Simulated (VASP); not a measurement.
What PBE and r²SCAN cost for SmAg

The system is a crystal of composition SmAg. A run at the r²SCAN level (2 atoms, 9×9×9 k mesh) finished in 8.3 min in VASP, with 1 MPI rank on an Intel Xeon Platinum 8375C (Ice Lake). Every run below took under ten minutes.

Cell: 2 atoms, space group Pm-3m, edges of 3.673 Å, angles of 90°, 24.78 Å³ per atom. Single points with populations, run with VASP 6.6.1. Settings: a 9×9×9 k mesh; spin-polarised.

Method  Basis                 Gap (eV)  Pressure (GPa)  Net moment (μB)  Wall time  Hardware                                                 Notes
PBE     PAW (Ag, Sm), 520 eV  none      4.7             6.18             3.6 min    1 MPI rank, Intel Xeon Platinum 8488C (Sapphire Rapids)  also fields on a grid
r²SCAN  PAW (Ag, Sm), 800 eV  none      3.7             6.21             8.3 min    1 MPI rank, Intel Xeon Platinum 8375C (Ice Lake)

No ratio is drawn from the two times, since the runs differ in hardware and settings. The time of r²SCAN includes a first step with PBE, which took 2.8 min.

Each step of the r²SCAN run was launched with:
    mpirun -np 1 vasp_std > vasp.out

Times are wall-clock times, each measured once on a shared host, where other jobs can slow it. Some runs may not have reached the lowest state. Results belong to these settings; their convergence is not shown here.
